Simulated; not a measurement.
# Timings for C20H13F3O2S2: LDA, RPA@PBE and more

C20H13F3O2S2 (SMILES O=C([O-])C(F)(F)F.c1ccc([S+]2c3ccccc3Sc3ccccc32)cc1) has 40 atoms, and is taken here as neutral and with spin multiplicity 1. A run at the RPA@PBE/def2-SVP level (451 basis functions) finished in 6.0 s, on one NVIDIA H100 GPU and 2 threads of an AMD EPYC 7R13 (Zen 3), building on an earlier run.

Neighbour distances include: C–S 1.77 to 1.85 Å, C–F 1.34 to 1.35 Å, C–O 1.23 to 1.27 Å, C–C 1.39 to 1.55 Å. No bond of normal length joins C2F3O2 and C18H13S2, which come within 2.36 Å. Single points, run with an electronic-structure code. Settings: no search from other starts. Each one ran with one NVIDIA H100 GPU and 2 threads of an AMD EPYC 7R13 (Zen 3).

| Method | Basis | Energy (hartree) | Correlation energy (hartree) | HOMO–LUMO gap (eV) | Wall time | Notes |
| --- | --- | --- | --- | --- | --- | --- |
| LDA | def2-TZVP (927 functions) | −2004.11961 | – | 2.64 | 4.8 s | density fitting; started from an earlier run |
| revPBE-D4 | def2-TZVP (927 functions) | −2016.47225 | – | 2.60 | 4.4 s | density fitting; started from an earlier run |
| r²SCAN-D4 | def2-TZVP (927 functions) | −2016.13631 | – | 3.02 | 6.5 s | density fitting; started from an earlier run |
| HF | 6-31G (277 functions) | −2007.37892 | – | 11.01 | 2.4 s |  |
| B3LYP-D4 | 6-31G (277 functions) | −2015.95498 | – | 4.51 | 3.5 s |  |
| PBE0-D4 | def2-TZVP (927 functions) | −2015.20774 | – | 4.93 | 5.5 s | density fitting; started from an earlier run |
| MP2 | def2-SVP (451 functions) | −2010.56807 | −3.78807 | – | 4.4 s | 35 frozen orbitals; started from an earlier run |
| RPA@PBE | def2-SVP (451 functions) | −2012.30038 | −5.75236 | – | 6.0 s | 35 frozen orbitals; started from an earlier run |

No ratio to LDA/def2-TZVP is drawn for the higher levels, because of different settings or a start from an earlier run.

The RPA@PBE/def2-SVP run was launched with `dft run in.yaml --threads 2 --pin off --events-out ev --progress --plain --max-ram 20480MiB --backend cuda --devices 0, --max-vram 18GiB`.

Each time is the wall time of a single run on a host shared with other jobs, which makes it rough. Other jobs may have used the GPU too. The times of the program are those of a development build of December 2026. The results hold for the settings shown, and need not be converged.
